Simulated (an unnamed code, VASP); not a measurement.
# How long does r²SCAN take for K3LiCl4?

The system is a crystal of composition K3LiCl4. A relaxation of cell and atoms at the r²SCAN+rVV10 level (8 atoms, 4×4×4 k mesh) needed 27 s in the unnamed code, on 4 threads of an Arm Neoverse N1.

Starting cell: 8 atoms, space group Pm-3m, edges of 6.063 Å, angles of 90°, 27.86 Å³ per atom. Relaxation of cell and atoms, computed with the unnamed code. Further output: fields on a grid. Settings: plane waves to 500 eV with PAW; a 4×4×4 k mesh; no spin polarisation. r²SCAN+rVV10 took 27 s on 4 threads of an Arm Neoverse N1. Result: relaxed volume 27.92 Å³/atom, gap 5.47 eV.

The cell is the same as at the start above. Single point with fields on a grid, run with VASP 6.6.1. Settings: plane waves to 750 eV with PAW (Cl, K_sv, Li_sv); a 4×4×4 k mesh; no spin polarisation; PBEsol. Result: gap 4.73 eV, pressure 0.1 GPa.

The r²SCAN+rVV10 run was launched with `dft run input.yaml --threads 4 --pin off --max-ram 4608MiB --backend cpu --events-out ev --progress --plain --runs-dir out`.

Times are wall-clock times, each measured once on a host shared with other jobs, which makes it rough. The times of the unnamed code are those of a development build of December 2026. Gaps are read on the k mesh, which can miss the band edges. Results belong to these settings; their convergence is not shown here.
